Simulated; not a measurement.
# C4H8AlF at 2 levels of theory: results, times and hardware

C4H8AlF (SMILES C=[CH][Al]([CH3])[CH2]F) has 14 atoms, and is taken here as neutral and with spin multiplicity 1. A run at the CCSD(T)/def2-SVP level (128 basis functions) needed 51 s, on 2 threads of an AMD EPYC (Zen 3). Every run below took under a minute.

Neighbour distances: Al–C 1.95 to 2.00 Å, C–F 1.41 Å, C–C 1.36 Å, C–H 1.10 to 1.12 Å. Single points, computed with an electronic-structure code. Hardware for each run: 2 threads of an AMD EPYC (Zen 3).
- MP2 (def2-TZVPP, 309 functions; 10 frozen orbitals): 23 s; energy −498.56186 hartree, correlation energy −0.99780 hartree
- CCSD(T) (def2-SVP, 128 functions; 10 frozen orbitals): 51 s; energy −498.06300 hartree, correlation energy −0.88227 hartree

No ratio is drawn from the two times, since the runs differ in settings.

The CCSD(T)/def2-SVP run was launched with `dft run input.yaml --threads 2 --pin off --max-ram 5220MiB --events-out events.jsonl --progress --plain --runs-dir runs`.

Times are wall-clock times, each measured once on a host shared with other jobs, which makes it rough. The program was a development build of December 2026, and later builds may differ in speed. Unless noted, its times include a search for a lower state from other starts. The results hold for the settings shown, and need not be converged.
